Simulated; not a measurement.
# Timings for C7H19NSn: PBE, PBE0 and more

C7H19NSn has 28 atoms, and is taken here with a charge of +1 and with spin multiplicity 2. A run at the PBE0-D4/def2-TZVP level (412 basis functions) finished in 4.4 s, on one NVIDIA H100 GPU and 2 threads of an AMD EPYC 7R13 (Zen 3). Every run below took under ten seconds.

Neighbour distances include: Sn–N 2.06 Å, Sn–C 2.17 to 2.18 Å, C–N 1.45 Å, C–C 1.53 Å. Single points, run with an electronic-structure code. Settings: def2-TZVP (412 functions); unrestricted; no search from other starts; density fitting; core potential. Hardware for each run: one NVIDIA H100 GPU and 2 threads of an AMD EPYC 7R13 (Zen 3).
- PBE-D4 (started from an earlier run): 3.1 s; energy −546.62271 hartree
- LC-ωPBE (started from an earlier run): 6.0 s; energy −546.89228 hartree
- PBE0-D4: 4.4 s; energy −546.67902 hartree

No ratio to PBE-D4 is drawn for LC-ωPBE or PBE0-D4, because of different settings or a start from an earlier run.

The PBE0-D4 run was launched with `dft run in.yaml --threads 2 --pin off --events-out ev --progress --plain --max-ram 32768MiB --backend cuda --devices 0, --max-vram 18GiB`.

Each time is the wall time of a single run on a shared host, where other jobs can slow it. Other jobs may have used the GPU too. The times of the program are those of a development build of December 2026. Results belong to these settings; their convergence is not shown here.
